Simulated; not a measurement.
# SiHSeCl2: results and run times by method

SiHSeCl2 (SMILES Cl[Si](Cl)[SeH]) has 5 atoms, and is taken here as neutral and with spin multiplicity 4, which need not be its ground state. A run at the ωB97M-V/aug-cc-pVTZ level (232 basis functions) took 3.5 min, on 4 threads of an Arm Neoverse V1. Every run below took under five minutes.

Neighbour distances: Si–Se 2.27 Å, Si–Cl 2.05 to 2.06 Å, Se–H 1.47 Å. Single point, computed with an electronic-structure code. Settings: aug-pcseg-2 (232 functions); unrestricted. B97M-V took 1.9 min on 4 threads of an Arm Neoverse V1. Result: energy −3611.27320 hartree.

Another geometry was used too. Neighbour distances: Si–Se 2.34 Å, Si–Cl 1.93 to 2.23 Å, Se–H 1.42 Å. The geometry need not be a minimum. Single point with forces, computed with an electronic-structure code. Settings: aug-cc-pVTZ (232 functions); unrestricted. ωB97M-V took 3.5 min on 4 threads of an Arm Neoverse V1. Result: energy −3611.83084 hartree, dipole 2.54 D.

The ωB97M-V/aug-cc-pVTZ run was launched with `dft run in.yaml --threads 4 --pin off --events-out ev --progress --plain --max-ram 10444MiB`.

Times are wall-clock times, each measured once on a host shared with other jobs, which makes it rough. The times of the program are those of a development build of December 2026. Unless noted, its times include a search for a lower state from other starts. Results belong to these settings; their convergence is not shown here.
